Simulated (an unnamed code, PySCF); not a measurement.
GaCl at 14 levels of theory: results, times and hardware

GaCl has 2 atoms, and is taken here with a charge of +1 and with spin multiplicity 2. A run at the CCSDT(Q)/cc-pVDZ level (45 basis functions) finished in 8.5 s in the unnamed code, on 1 thread of an Arm Neoverse V1.

Neighbour distances: Ga–Cl 2.09 Å. Single points, run with the unnamed code. Settings: unrestricted.

Method    Basis                     Energy (hartree)  Correlation energy (hartree)  Wall time  Hardware                   Notes
PBE       cc-pVDZ (45 functions)    −2384.25179       –                             2.2 s      1 thread, Arm Neoverse V1
revPBE    cc-pVDZ (45 functions)    −2384.51075       –                             2.3 s      1 thread, Arm Neoverse V1
r²SCAN    cc-pVDZ (45 functions)    −2384.68396       –                             3.1 s      1 thread, Arm Neoverse V1
HF        cc-pVDZ (45 functions)    −2382.46937       –                             0.66 s     1 thread, Arm Neoverse V1
B3LYP     cc-pVDZ (45 functions)    −2384.79429       –                             1.7 s      1 thread, Arm Neoverse V1
PBE0      cc-pVDZ (45 functions)    −2384.32703       –                             1.8 s      1 thread, Arm Neoverse V1
ωB97M-V   cc-pVDZ (45 functions)    −2384.60703       –                             7.5 s      1 thread, Arm Neoverse V1
B2PLYP    cc-pVDZ (45 functions)    −2384.17608       –                             3.7 s      1 thread, Arm Neoverse V1  19 frozen orbitals
MP2       def2-SVPD (65 functions)  −2382.27798       −0.16711                      1.4 s      1 thread, Arm Neoverse V1  19 frozen orbitals
RPA@PBE   cc-pVDZ (45 functions)    −2382.71821       −0.27805                      3.3 s      1 thread, Arm Neoverse V1  19 frozen orbitals
CCSD(T)   cc-pVDZ (45 functions)    −2382.64842       −0.17905                      2.6 s      1 thread, Arm Neoverse V1  19 frozen orbitals
CCSD(T)   cc-pVTZ (77 functions)    −2382.80204       −0.24236                      27 s       1 thread, AMD EPYC         19 frozen orbitals; also forces
CCSDT(Q)  cc-pVDZ (45 functions)    −2382.64959       −0.18022                      8.5 s      1 thread, Arm Neoverse V1  19 frozen orbitals

No ratio to PBE/cc-pVDZ is drawn for the higher levels, because of different hardware or settings or searches for a lower state. CCSDT(Q)/cc-pVDZ lies 1.17 millihartree below CCSD(T)/cc-pVDZ.

Another geometry was used too. Neighbour distances: Ga–Cl 2.17 Å. Single points, run with PySCF 2.14.0. Settings: STO-6G (27 functions); unrestricted. Each run used 1 thread of an Arm Neoverse V1.

Method   Energy (hartree)  Correlation energy (hartree)  Notes
r²SCAN   −2372.49453       –
B3LYP    −2372.40332       –
B2PLYP   −2371.93129       –                             14 frozen orbitals
MP2      −2370.56788       −0.04418                      14 frozen orbitals
CISD     −2370.58054       −0.05684                      14 frozen orbitals
CCSD(T)  −2370.58672       −0.06302                      14 frozen orbitals
CCSDT    −2370.58729       −0.06359                      14 frozen orbitals

CCSDT lies 0.57 millihartree below CCSD(T).

The CCSDT(Q)/cc-pVDZ run was launched with:
    dft run in.yaml --threads 1 --pin off --events-out ev --progress --plain --max-ram 2393MiB

Each time is the wall time of a single run on a shared host, where other jobs can slow it. The times of the unnamed code are those of a development build of December 2026. Unless noted, its times include a search for a lower state from other starts. Results belong to these settings; their convergence is not shown here.
